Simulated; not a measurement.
# Ru2H2 at 3 levels of theory: results, times and hardware

Ru2H2 has 4 atoms, and is taken here as neutral and with spin multiplicity 1. A run at the PBE0-D4/def2-TZVPD level (98 basis functions) took 15 s, on 4 threads of an AMD EPYC. Every run below took under a minute.

Neighbour distances: Ru–Ru 2.42 Å, Ru–H 1.68 to 1.93 Å. Single points, run with an electronic-structure code. Settings: def2-TZVPD (98 functions); core potential. Each one ran with 4 threads of an AMD EPYC.

| Method | Energy (hartree) | HOMO–LUMO gap (eV) | Wall time | Notes |
| --- | --- | --- | --- | --- |
| PBE-D4 | −190.90369 | – | 3.7 s | no search from other starts; started from an earlier run |
| r²SCAN-D4 | −190.89041 | 0.21 | 5.0 s | no search from other starts; started from an earlier run |
| PBE0-D4 | −190.75816 | 2.24 | 15 s |  |

No ratio to PBE-D4 is drawn for r²SCAN-D4 or PBE0-D4, because of different settings or a start from an earlier run.

The PBE0-D4 run was launched with `dft run in.yaml --threads 4 --pin off --events-out ev --progress --plain --max-ram 3916MiB`.

Each time is the wall time of a single run on a host shared with other jobs, which makes it rough. The program was a development build of December 2026, and later builds may differ in speed. Unless noted, its times include a search for a lower state from other starts. Results belong to these settings; their convergence is not shown here.
